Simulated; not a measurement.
# CH6BBrSi: results and run times by method

CH6BBrSi (SMILES B[SiH2]CBr) has 10 atoms, and is taken here as neutral and with spin multiplicity 1. A run at the CCSD(T)/def2-TZVPP level (236 basis functions) needed 2.3 min, on 4 threads of an Arm Neoverse V2.

Neighbour distances include: C–Br 1.95 Å, Si–C 1.88 Å, B–Si 2.01 Å, Si–H 1.49 Å. Single points, run with an electronic-structure code. Each one ran with 4 threads of an Arm Neoverse V2.

| Method | Basis | Energy (hartree) | Correlation energy (hartree) | HOMO–LUMO gap (eV) | Dipole (D) | Wall time | Notes |
| --- | --- | --- | --- | --- | --- | --- | --- |
| PBE-D4 | def2-TZVPP (236 functions) | −2929.56263 | – | 2.73 | 1.84 | 1.9 s | also forces |
| r²SCAN-D4 | def2-TZVPP (236 functions) | −2930.11568 | – | 3.34 | 2.03 | 4.7 s | also forces |
| B3LYP-D4 | def2-TZVPP (236 functions) | −2930.27703 | – | 4.53 | 2.02 | 4.8 s | also forces |
| PBE0-D4 | def2-TZVPP (236 functions) | −2929.69887 | – | 4.97 | – | 3.2 s |  |
| ωB97X-V | def2-TZVPP (236 functions) | −2929.90750 | – | 9.53 | – | 8.0 s |  |
| B2PLYP | def2-TZVPP (236 functions) | −2929.62908 | – | – | – | 6.0 s | 16 frozen orbitals |
| MP2 | def2-QZVPP (453 functions) | −2928.47351 | −1.01821 | – | – | 22 s | 16 frozen orbitals |
| CCSD(T) | def2-TZVPP (236 functions) | −2928.14522 | −0.75134 | – | – | 2.3 min | 16 frozen orbitals |

On like hardware and at like settings, r²SCAN-D4/def2-TZVPP took about 2.5 times as long as PBE-D4/def2-TZVPP, and B3LYP-D4/def2-TZVPP about 2.5 times. No ratio to PBE-D4/def2-TZVPP is drawn for the other higher levels, since the runs differ in settings.

The CCSD(T)/def2-TZVPP run was launched with `dft run in.yaml --threads 4 --pin off --events-out ev --progress --plain --max-ram 10444MiB`.

Each time is the wall time of a single run on a shared host, where other jobs can slow it. The times of the program are those of a development build of December 2026. Unless noted, its times include a search for a lower state from other starts. Results belong to these settings; their convergence is not shown here.
